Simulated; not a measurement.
# The cost of calculations on CH4B2S

CH4B2S (SMILES BSB=C) has 8 atoms, and is taken here as neutral and with spin multiplicity 1. A run at the r²SCAN-D4/def2-SVP level (80 basis functions) took 2.4 s, on 2 threads of an Intel Xeon at 2.5 GHz (Skylake/Cascade Lake). Every run below took under ten seconds.

Neighbour distances: B–S 1.75 to 1.77 Å, B–C 1.38 Å, C–H 1.08 Å, B–H 1.17 Å. Single points, computed with an electronic-structure code. Each run used 2 threads of an Intel Xeon at 2.5 GHz (Skylake/Cascade Lake).

| Method | Basis | Energy (hartree) | HOMO–LUMO gap (eV) | Wall time | Notes |
| --- | --- | --- | --- | --- | --- |
| r²SCAN-D4 | def2-SVP (80 functions) | −488.08880 | 2.82 | 2.4 s | no search from other starts |
| HF | STO-3G (28 functions) | −481.61487 | – | 0.47 s |  |

No cost ratio is given, since the runs differ in settings.

The r²SCAN-D4/def2-SVP run was launched with `dft run input.yaml --threads 2 --pin off --max-ram 4350MiB --events-out events.jsonl --progress --plain --runs-dir runs`.

Times are wall-clock times, each measured once on a host shared with other jobs, which makes it rough. The program was a development build of December 2026, and later builds may differ in speed. Unless noted, its times include a search for a lower state from other starts. The results hold for the settings shown, and need not be converged.
